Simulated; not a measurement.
How long does HSE06 take for Ga16SiAs15H?

The system is a supercell of composition Ga16SiAs15H with a charge of −1 per cell. A run at the HSE06 level (33 atoms, 1×1×1 shifted k mesh) took 6.4 min, on 8 threads of an Arm Neoverse V2, building on an earlier run.

Cell: 33 atoms, edges of 9.812 Å, angles of 109.5°, 22.04 Å³ per atom. Single points with forces, computed with an electronic-structure code. Settings: a 1×1×1 shifted k mesh; spin-polarised; total moment held. Hardware for each run: 8 threads of an Arm Neoverse V2.

Method  Basis                         Gap (eV)  Largest force (eV/Å)  Net moment (μB)  Wall time  Notes
LDA     PAW (an earlier set), 420 eV  0.17      0.138                 1.00             17 s
PBE     PAW (an earlier set), 550 eV  0.26      0.005                 1.00             28 s
r²SCAN  PAW (an earlier set), 500 eV  0.52      0.135                 1.00             39 s
HSE06   PAW (an earlier set), 420 eV  –         0.123                 –                6.4 min    started from an earlier run; also populations, field gradients and analysis of states

No ratio to PBE is drawn for r²SCAN or HSE06, since the runs differ in settings. At one k point in this cell, the results of HSE06 may be off.

The HSE06 run was launched with:
    dft run input.yaml --threads 8 --pin off --max-ram 19783MiB --backend cpu --events-out ev --progress --plain --runs-dir out

Each time is the wall time of a single run on a host shared with other jobs, which makes it rough. The program was a development build of December 2026, and later builds may differ in speed. With spin, its times can include a search for a lower state. Gaps lie between the cell's highest filled and lowest empty level on the k mesh. The 1×1×1 mesh is coarse, and a denser one would cost more. The results hold for the settings shown, and need not be converged.
